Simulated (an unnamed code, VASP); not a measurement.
# The cost of calculations on LiTi

The system is a crystal of composition LiTi. A run at the r²SCAN level (2 atoms, 13×13×13 k mesh) took 4.1 min in VASP, with 1 MPI rank on an AMD EPYC (Zen 5).

Starting cell: 2 atoms, space group Fm-3m, edges of 3.199 Å, angles of 60°, 11.58 Å³ per atom. Relaxation of cell and atoms, computed with the unnamed code. Settings: plane waves to 420 eV with PAW; a 6×6×6 k mesh; no spin polarisation; PBE. Result: relaxed volume 16.81 Å³/atom, no gap.

Another cell: 2 atoms, space group Fm-3m, edges of 3.094 Å, angles of 60°, 10.47 Å³ per atom. Single point, computed with VASP 6.6.1. Settings: plane waves to 830 eV with PAW (Li_sv, Ti_sv); a 13×13×13 k mesh; no spin polarisation. r²SCAN took 4.1 min with 1 MPI rank on an AMD EPYC (Zen 5). Result: no gap, pressure 55.2 GPa.

The time of r²SCAN includes a first step with PBE, which took 36 s.

Each step of the r²SCAN run was launched with `mpirun -np 1 vasp_std > vasp.out`.

Times are wall-clock times, each measured once on a host shared with other jobs, which makes it rough. The results hold for the settings shown, and need not be converged.
